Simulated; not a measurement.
PtTe2 at 9 levels of theory: results, times and hardware

PtTe2 has 3 atoms, and is taken here with a charge of −1 and with spin multiplicity 4, which need not be its ground state. A run at the CCSD(T)/def2-SVPD level (105 basis functions) took 28 s, on 4 threads of an Arm Neoverse V2, building on an earlier run.

Neighbour distances: Pt–Te 2.48 Å. Single points, run with an electronic-structure code. Settings: unrestricted; no search from other starts; core potential; started from an earlier run. Each run used 4 threads of an Arm Neoverse V2.

Method     Basis                       Energy (hartree)  Correlation energy (hartree)  Wall time  Notes
BLYP-D4    def2-TZVPD (161 functions)  −655.45030        –                             6.0 s
PBE-D4     def2-TZVPD (161 functions)  −655.59577        –                             3.8 s
r²SCAN-D4  def2-TZVPD (161 functions)  −655.81815        –                             14 s
B3LYP-D4   def2-TZVPD (161 functions)  −655.77172        –                             9.5 s
BHLYP-D4   def2-TZVPD (161 functions)  −655.27526        –                             24 s
PBE0-D4    def2-TZVPD (161 functions)  −655.56048        –                             8.5 s
MP2        def2-TZVPD (161 functions)  −653.89872        −1.33526                      12 s       8 frozen orbitals
RPA@PBE    def2-TZVPD (161 functions)  −654.22516        −1.74767                      7.0 s      8 frozen orbitals
CCSD(T)    def2-SVPD (105 functions)   −653.14686        −0.61303                      28 s       8 frozen orbitals

No ratio to PBE-D4/def2-TZVPD is drawn for the higher levels, because of different settings or a start from an earlier run. The T1 diagnostic reaches 0.045, so coupled cluster is less dependable here than usual.

The CCSD(T)/def2-SVPD run was launched with:
    dft run in.yaml --threads 4 --pin off --events-out ev --progress --plain --max-ram 3916MiB

Each time is the wall time of a single run on a host shared with other jobs, which makes it rough. The times of the program are those of a development build of December 2026. Results belong to these settings; their convergence is not shown here.
